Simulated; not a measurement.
# HgCdTe2: results and run times by method

The system is a crystal of composition HgCdTe2. A run at the HSE06 level (4 atoms, 4×4×4 k mesh) needed 65 s, on 4 threads of an Arm Neoverse V1. Every run below took under five minutes.

Cell: 4 atoms, space group R3m, edges of 8.031 Å, angles of 33.6°, 35.39 Å³ per atom. Single points with forces and stress, computed with an electronic-structure code. Settings: no spin polarisation.
- PBE (plane waves to 420 eV with PAW; 6×6×6 mesh; also bands on a path): 22 s on 2 threads of an Arm Neoverse N1; no gap, pressure 1.2 GPa, largest force 0.022 eV/Å
- r²SCAN (plane waves to 500 eV with PAW; 6×6×6 mesh): 31 s on 2 threads of an Arm Neoverse N1; gap 0.15 eV, pressure 0.0 GPa, largest force 0.001 eV/Å
- HSE06 (plane waves to 420 eV with PAW; 4×4×4 mesh): 65 s on 4 threads of an Arm Neoverse V1; gap 0.55 eV, pressure 0.0 GPa, largest force 0.050 eV/Å

No ratio to PBE is drawn for r²SCAN or HSE06, since the runs differ in hardware or settings.

Starting cell: 4 atoms, space group R3m, edges of 8.037 Å, angles of 33.6°, 35.46 Å³ per atom. Relaxations at fixed volume, computed with an electronic-structure code. Settings: a 6×6×6 k mesh; no spin polarisation. Each one ran with 4 threads of an Arm Neoverse V1.
- BLYP-D3(BJ) (plane waves to 420 eV with PAW): 24 s; no gap
- r²SCAN-D4 (plane waves to 500 eV with PAW): 39 s; gap 0.14 eV

No cost ratio is given, since the runs differ in settings.

The HSE06 run was launched with `dft run input.yaml --threads 4 --pin off --max-ram 3686MiB --backend cpu --events-out ev --progress --plain --runs-dir out`.

Each time is the wall time of a single run on a shared host, where other jobs can slow it. The times of the program are those of a development build of December 2026. Gaps are read on the k mesh, which can miss the band edges. Results belong to these settings; their convergence is not shown here.
